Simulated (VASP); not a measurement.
What G₀W₀@PBE and G₀W₀+BSE@PBE cost for SnO2

The system is a sheet of composition SnO2. A run at the G₀W₀+BSE@PBE level (3 atoms, 12×12×1 k mesh) took 34 min in VASP, with 4 MPI ranks on an Intel Xeon Platinum 8488C (Sapphire Rapids).

Cell: 3 atoms, edges of 3.234, 3.234 and 14.031 Å, angles of 90°, 90° and 60°. Single point, computed with VASP 6.6.1. Settings: plane waves to 500 eV with PAW (O_GW, Sn_d_GW); a 6×6×1 k mesh; no spin polarisation. G₀W₀@PBE (136 bands; screening to 80 eV; PRECFOCK = Fast) took 2.9 min with 4 MPI ranks on an Intel Xeon 6975P-C (Granite Rapids). Result: gap 4.80 eV.

The 4.80 eV of G₀W₀@PBE is a quasiparticle gap; its starting point has 2.58 eV. Of the 2.9 min for G₀W₀@PBE, the GW step itself took 41 s. A busy host probably lengthened the run of G₀W₀@PBE.

Another structure of this composition: 3 atoms, edges of 3.234, 3.234 and 22.031 Å, angles of 90°, 90° and 60°. Single point, run with VASP 6.6.1. Settings: plane waves to 420 eV with PAW (O_GW, Sn_d_GW); a 12×12×1 k mesh; no spin polarisation. G₀W₀+BSE@PBE (133 bands; screening to 80 eV; BSE over 3 filled and 2 empty bands; PRECFOCK = Fast in GW) took 34 min with 4 MPI ranks on an Intel Xeon Platinum 8488C (Sapphire Rapids). Result: gap 4.78 eV, lowest direct exciton 4.05 eV.

The 4.78 eV of G₀W₀+BSE@PBE is a quasiparticle gap; its starting point has 2.54 eV. The exciton of G₀W₀+BSE@PBE is to be compared with that run's direct quasiparticle gap of 5.45 eV. Of the 34 min for G₀W₀+BSE@PBE, the GW step itself took 20 min and the BSE step took 35 s.

Each step of the G₀W₀+BSE@PBE run was launched with:
    mpirun -np 4 vasp_std > vasp.out

Times are wall-clock times, each measured once on a host shared with other jobs, which makes it rough. Gaps are read on the k mesh, which can miss the band edges. The results hold for the settings shown, and need not be converged.
